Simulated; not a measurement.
# The cost of calculations on Ga4As3N

The system is a periodic cell of composition Ga4As3N. A run at the r²SCAN level (64 atoms, 1×1×1 shifted k mesh) needed 8.5 s, on one NVIDIA H100 GPU and 4 threads of an AMD EPYC 7R13 (Zen 3). Every run below took under a minute.

Cell: 64 atoms, space group P1, edges of 10.727 Å, angles of 90°, 19.29 Å³ per atom. Single point with forces, populations, fields on a grid and analysis of states, run with an electronic-structure code. Settings: plane waves to 500 eV with PAW; a 1×1×1 shifted k mesh; no spin polarisation; symmetry off. r²SCAN took 8.5 s on one NVIDIA H100 GPU and 4 threads of an AMD EPYC 7R13 (Zen 3). Result: gap 0.64 eV, largest force 0.111 eV/Å.

Starting cell: 64 atoms, space group P1, edges of 10.739 Å, angles of 90°, 19.35 Å³ per atom. Relaxation of the atoms and part of the cell, computed with an electronic-structure code. Further output: populations. Settings: plane waves to 420 eV with PAW; a 1×1×1 shifted k mesh; no spin polarisation; symmetry off. PBEsol took 11 s on one NVIDIA H100 GPU and 4 threads of an AMD EPYC 7R13 (Zen 3). Result: relaxed volume 19.29 Å³/atom, gap 0.33 eV.

The r²SCAN run was launched with `dft run in.yaml --threads 4 --pin off --max-ram 38950MiB --runs-dir r --events-out ev --progress --plain --backend cuda --devices 0, --max-vram 37GiB`.

Times are wall-clock times, each measured once on a host shared with other jobs, which makes it rough. Other jobs may have used the GPU too. The program was a development build of December 2026, and later builds may differ in speed. Gaps are read on the k mesh, which can miss the band edges. Results belong to these settings; their convergence is not shown here.
